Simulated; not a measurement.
# Timings for EuZnPb: PBE, r²SCAN and more

The system is a crystal of composition EuZnPb. A relaxation of cell and atoms at the r²SCAN level (6 atoms, 8×8×6 k mesh) needed 7.9 min, on 8 threads of an Arm Neoverse V2. Every run below took under ten minutes.

Starting cell: 6 atoms, space group C2/m, edges of 6.269, 6.269 and 7.805 Å, angles of 127.4°, 127.4° and 46°, 27.62 Å³ per atom. Relaxations of cell and atoms, run with an electronic-structure code. Further output: populations. Settings: an 8×8×6 k mesh; spin-polarised.
- PBE (plane waves to 420 eV with PAW): 3.3 min on 8 threads of an Intel Xeon Platinum 8259CL (Cascade Lake); relaxed volume 26.98 Å³/atom, no gap, net moment 14.21 μB
- PBEsol (plane waves to 420 eV with PAW): 4.1 min on 8 threads of an Arm Neoverse V2; relaxed volume 25.15 Å³/atom, no gap, net moment 14.13 μB
- r²SCAN (plane waves to 500 eV with PAW; also fields on a grid): 7.9 min on 8 threads of an Arm Neoverse V2; relaxed volume 26.36 Å³/atom, no gap, net moment 14.33 μB

No ratio to PBE is drawn for r²SCAN, since the runs differ in hardware and settings.

The r²SCAN run was launched with `dft run input.yaml --threads 8 --pin off --max-ram 14336MiB --backend cpu --events-out ev --progress --plain --runs-dir out`.

Times are wall-clock times, each measured once on a host shared with other jobs, which makes it rough. The times of the program are those of a development build of December 2026. Some runs may not have reached the lowest state. The results hold for the settings shown, and need not be converged.
